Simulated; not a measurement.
# B2H2F4: results and run times by method

B2H2F4 (SMILES F[BH-]1[F+][BH-](F)[F+]1) has 8 atoms, and is taken here as neutral and with spin multiplicity 3, which need not be its ground state. A run at the PBE0/def2-TZVPD level (252 basis functions) needed 39 s, on 2 threads of an Arm Neoverse V2. Every run below took under a minute.

Neighbour distances: B–F 1.32 to 1.55 Å, B–H 1.20 Å. Single point, run with an electronic-structure code. Settings: def2-TZVPD (252 functions); unrestricted. PBE0 took 39 s on 2 threads of an Arm Neoverse V2. Result: energy −449.89112 hartree.

Another geometry was used too. Neighbour distances: B–F 1.31 to 1.54 Å, B–H 1.17 Å. Single point, computed with an electronic-structure code. Settings: def2-SVP (94 functions); unrestricted; no search from other starts. r²SCAN-D4 took 3.6 s on 2 threads of an Arm Neoverse V2. Result: energy −449.58741 hartree.

The PBE0/def2-TZVPD run was launched with `dft run input.yaml --threads 2 --pin off --max-ram 5220MiB --events-out events.jsonl --progress --plain --runs-dir runs`.

Times are wall-clock times, each measured once on a shared host, where other jobs can slow it. The times of the program are those of a development build of December 2026. Unless noted, its times include a search for a lower state from other starts. The results hold for the settings shown, and need not be converged.
